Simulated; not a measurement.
# The cost of calculations on PbCl2

PbCl2 has 3 atoms, and is taken here with a charge of +1 and with spin multiplicity 4, which need not be its ground state. A geometry optimisation at the PBE0-D4/def2-TZVP level (124 basis functions) needed 20 s, on 4 threads of an Arm Neoverse V2.

Neighbour distances at the start: Pb–Cl 2.54 Å. Geometry optimisation, run with an electronic-structure code. Settings: def2-TZVP (124 functions); unrestricted; no search from other starts; core potential. PBE0-D4 took 20 s on 4 threads of an Arm Neoverse V2. Result: energy −1112.62805 hartree.

The geometry is the same as at the start above. Single point with forces, computed with an electronic-structure code. Settings: def2-SVPD (86 functions); unrestricted; no search from other starts; core potential. r²SCAN took 8.0 s on 4 threads of an Arm Neoverse V2. Result: energy −1112.62648 hartree.

The PBE0-D4/def2-TZVP run was launched with `dft run in.yaml --threads 4 --pin off --events-out ev --progress --plain --max-ram 3916MiB`.

Times are wall-clock times, each measured once on a host shared with other jobs, which makes it rough. The program was a development build of December 2026, and later builds may differ in speed. Results belong to these settings; their convergence is not shown here.
